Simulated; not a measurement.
# What CAM-B3LYP and B3LYP cost for CH5Cl2InO

CH5Cl2InO has 10 atoms, and is taken here as neutral and with spin multiplicity 1. A geometry optimisation at the B3LYP/def2-SVP level (115 basis functions) took 47 s, on 2 threads of an AMD EPYC 7B13 (Zen 3).

Neighbour distances at the start: In–Cl 2.36 to 2.37 Å, In–C 2.18 Å, O–H 0.97 Å, C–H 1.10 Å. No bond of normal length joins CH3Cl2In and H2O, which come within 2.10 Å. Geometry optimisation, computed with an electronic-structure code. Settings: def2-SVP (115 functions); core potential. B3LYP took 47 s on 2 threads of an AMD EPYC 7B13 (Zen 3). Result: energy −1226.71126 hartree, dipole 5.34 D.

Neighbour distances at the start: In–Cl 2.34 to 2.35 Å, In–C 2.17 Å, O–H 0.97 Å, C–H 1.10 Å. No bond of normal length joins CH3Cl2In and H2O, which come within 2.04 Å. Geometry optimisation, run with an electronic-structure code. Settings: def2-SVP (115 functions); core potential. CAM-B3LYP took 60 s on 4 threads of an Arm Neoverse N1. Result: energy −1226.56729 hartree, dipole 5.44 D.

The B3LYP run was launched with `dft run input.yaml --threads 2 --pin off --max-ram 3072MiB --backend cpu --events-out ev --progress --plain --runs-dir out`.

Times are wall-clock times, each measured once on a host shared with other jobs, which makes it rough. The times of the program are those of a development build of December 2026. Unless noted, its times include a search for a lower state from other starts. The results hold for the settings shown, and need not be converged.
